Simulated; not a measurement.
# What HF and r²SCAN cost for CBF2

CBF2 (SMILES [B+]=C(F)F) has 4 atoms, and is taken here with a charge of +1 and with spin multiplicity 1. A run at the r²SCAN-D4/def2-SVP level (56 basis functions) finished in 0.91 s, on 1 thread of an Intel Xeon 6975P-C (Granite Rapids). Every run below took under ten seconds.

Neighbour distances: C–F 1.28 Å, B–C 1.48 Å. Single points, run with an electronic-structure code. Hardware for each run: 1 thread of an Intel Xeon 6975P-C (Granite Rapids).

| Method | Basis | Energy (hartree) | HOMO–LUMO gap (eV) | Wall time | Notes |
| --- | --- | --- | --- | --- | --- |
| r²SCAN-D4 | def2-SVP (56 functions) | −261.74242 | 0.13 | 0.91 s | no search from other starts |
| HF | STO-3G (20 functions) | −257.36672 | – | 0.12 s |  |

No ratio is drawn from the two times, since the runs differ in settings.

The r²SCAN-D4/def2-SVP run was launched with `dft run input.yaml --threads 1 --pin off --max-ram 2610MiB --events-out events.jsonl --progress --plain --runs-dir runs`.

Times are wall-clock times, each measured once on a host shared with other jobs, which makes it rough. The program was a development build of December 2026, and later builds may differ in speed. Unless noted, its times include a search for a lower state from other starts. The results hold for the settings shown, and need not be converged.
